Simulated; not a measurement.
# How long does CCSD(T) take for C2H3Cl2Ga?

C2H3Cl2Ga (SMILES C=[CH][Ga]([Cl])[Cl]) has 8 atoms, and is taken here as neutral and with spin multiplicity 1. A run at the CCSD(T)/def2-TZVPP level (236 basis functions) took 2.2 min, on 4 threads of an Arm Neoverse V2.

Neighbour distances: Ga–Cl 2.13 to 2.14 Å, Ga–C 1.93 Å, C–C 1.33 Å, C–H 1.09 Å. Single points, run with an electronic-structure code. Each run used 4 threads of an Arm Neoverse V2.

| Method | Basis | Energy (hartree) | Correlation energy (hartree) | HOMO–LUMO gap (eV) | Dipole (D) | Wall time | Notes |
| --- | --- | --- | --- | --- | --- | --- | --- |
| BLYP-D4 | def2-TZVPP (236 functions) | −2923.46616 | – | 4.72 | – | 1.8 s |  |
| revPBE-D4 | def2-TZVPP (236 functions) | −2923.10870 | – | 4.80 | – | 1.9 s |  |
| B97M-V | def2-TZVPP (236 functions) | −2922.81915 | – | 5.23 | – | 8.0 s |  |
| r²SCAN-D4 | def2-TZVPP (236 functions) | −2923.30743 | – | 5.23 | 2.96 | 4.6 s | also forces |
| HSE06-D4 | def2-TZVPP (236 functions) | −2922.75713 | – | 6.10 | – | 3.5 s |  |
| LC-ωPBE | def2-TZVPP (236 functions) | −2922.86157 | – | 11.76 | – | 2.4 s |  |
| PBE0-D4 | def2-TZVPP (236 functions) | −2922.77778 | – | 6.88 | – | 3.1 s |  |
| B2PLYP | def2-TZVPP (236 functions) | −2922.73001 | – | – | – | 4.8 s | 21 frozen orbitals |
| MP2 | def2-QZVPP (433 functions) | −2921.17988 | −1.21828 | – | – | 18 s | 21 frozen orbitals |
| RPA@PBE | def2-TZVPP (236 functions) | −2921.28816 | −1.46727 | – | – | 4.4 s | 21 frozen orbitals |
| CCSD(T) | def2-TZVPP (236 functions) | −2920.88911 | −0.99594 | – | – | 2.2 min | 21 frozen orbitals |

On like hardware and at like settings, B2PLYP/def2-TZVPP took about 2.6 times as long as BLYP-D4/def2-TZVPP, RPA@PBE/def2-TZVPP about 2.4 times and CCSD(T)/def2-TZVPP about 75 times. No ratio to BLYP-D4/def2-TZVPP is drawn for r²SCAN-D4/def2-TZVPP or MP2/def2-QZVPP, since the runs differ in settings.

The CCSD(T)/def2-TZVPP run was launched with `dft run in.yaml --threads 4 --pin off --events-out ev --progress --plain --max-ram 10444MiB`.

Each time is the wall time of a single run on a host shared with other jobs, which makes it rough. The times of the program are those of a development build of December 2026. Unless noted, its times include a search for a lower state from other starts. Results belong to these settings; their convergence is not shown here.
